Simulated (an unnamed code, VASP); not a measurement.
Hg2I3Br: results and run times by method

The system is a crystal of composition Hg2I3Br. A relaxation of cell and atoms at the r²SCAN+rVV10 level (6 atoms, 4×4×4 k mesh) finished in 1.7 min in the unnamed code, on 2 threads of an Arm Neoverse V2.

Starting cell: 6 atoms, space group R-3m, edges of 6.098 Å, angles of 95.2°, 37.30 Å³ per atom. Relaxation of cell and atoms, run with the unnamed code. Settings: plane waves to 500 eV with PAW; a 4×4×4 k mesh; no spin polarisation. r²SCAN+rVV10 took 1.7 min on 2 threads of an Arm Neoverse V2. Result: relaxed volume 37.87 Å³/atom, no gap.

Another cell: 6 atoms, space group R-3m, edges of 6.097 Å, angles of 95.2°, 37.29 Å³ per atom. Single point with forces, stress and fields on a grid, run with VASP 6.6.1. Settings: plane waves to 500 eV with PAW (Br, Hg, I); a 4×4×4 k mesh; no spin polarisation; PBEsol with 1 MPI rank on an Intel Xeon. Result: no gap, pressure 0.1 GPa, largest force 0.039 eV/Å.

The r²SCAN+rVV10 run was launched with:
    dft run input.yaml --threads 2 --pin off --max-ram 2211MiB --backend cpu --events-out ev --progress --plain --runs-dir out

Each time is the wall time of a single run on a shared host, where other jobs can slow it. The times of the unnamed code are those of a development build of December 2026. The results hold for the settings shown, and need not be converged.
